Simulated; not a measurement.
# What LDA and CCSD(T) cost for CH4BCl3Si

CH4BCl3Si (SMILES ClC[SiH2]B(Cl)Cl) has 10 atoms, and is taken here as neutral and with spin multiplicity 1. A run at the CCSD(T)/def2-TZVPP level (286 basis functions) finished in 4.0 min, on 4 threads of an AMD EPYC 7B13 (Zen 3). Every run below took under five minutes.

Neighbour distances include: C–Cl 1.79 Å, B–Cl 1.74 Å, Si–C 1.89 Å, B–Si 2.02 Å. Single points, run with an electronic-structure code. Each run used 4 threads of an AMD EPYC 7B13 (Zen 3).

| Method | Basis | Energy (hartree) | Correlation energy (hartree) | HOMO–LUMO gap (eV) | Dipole (D) | Wall time | Notes |
| --- | --- | --- | --- | --- | --- | --- | --- |
| LDA | def2-TZVPP (286 functions) | −1729.32742 | – | 3.66 | – | 1.9 s |  |
| BLYP-D4 | def2-TZVPP (286 functions) | −1735.57835 | – | 3.85 | – | 2.8 s |  |
| B97M-V | def2-TZVPP (286 functions) | −1735.18854 | – | 4.41 | – | 11 s |  |
| r²SCAN-D4 | def2-TZVPP (286 functions) | −1735.45102 | – | 4.29 | 1.71 | 6.5 s | also forces |
| CAM-B3LYP-D4 | def2-TZVPP (286 functions) | −1735.61985 | – | 8.57 | – | 6.0 s |  |
| HSE06-D4 | def2-TZVPP (286 functions) | −1734.92293 | – | 5.22 | – | 6.5 s |  |
| PBE0-D4 | def2-TZVPP (286 functions) | −1734.95742 | – | 6.01 | – | 6.5 s |  |
| B2PLYP | def2-TZVPP (286 functions) | −1735.03096 | – | – | – | 8.0 s | 22 frozen orbitals |
| MP2 | def2-QZVPP (514 functions) | −1733.55095 | −1.04129 | – | – | 28 s | 22 frozen orbitals |
| RPA@PBE | def2-TZVPP (286 functions) | −1734.00466 | −1.61856 | – | – | 6.5 s | 22 frozen orbitals |
| CCSD(T) | def2-TZVPP (286 functions) | −1733.53803 | −1.07779 | – | – | 4.0 min | 22 frozen orbitals |

At the same numerical settings on the same kind of machine, B2PLYP/def2-TZVPP took about 4.2 times as long as LDA/def2-TZVPP, RPA@PBE/def2-TZVPP about 3.4 times and CCSD(T)/def2-TZVPP about 120 times. No ratio to LDA/def2-TZVPP is drawn for r²SCAN-D4/def2-TZVPP or MP2/def2-QZVPP, since the runs differ in settings.

The CCSD(T)/def2-TZVPP run was launched with `dft run in.yaml --threads 4 --pin off --events-out ev --progress --plain --max-ram 10444MiB`.

Each time is the wall time of a single run on a host shared with other jobs, which makes it rough. The times of the program are those of a development build of December 2026. Unless noted, its times include a search for a lower state from other starts. The results hold for the settings shown, and need not be converged.
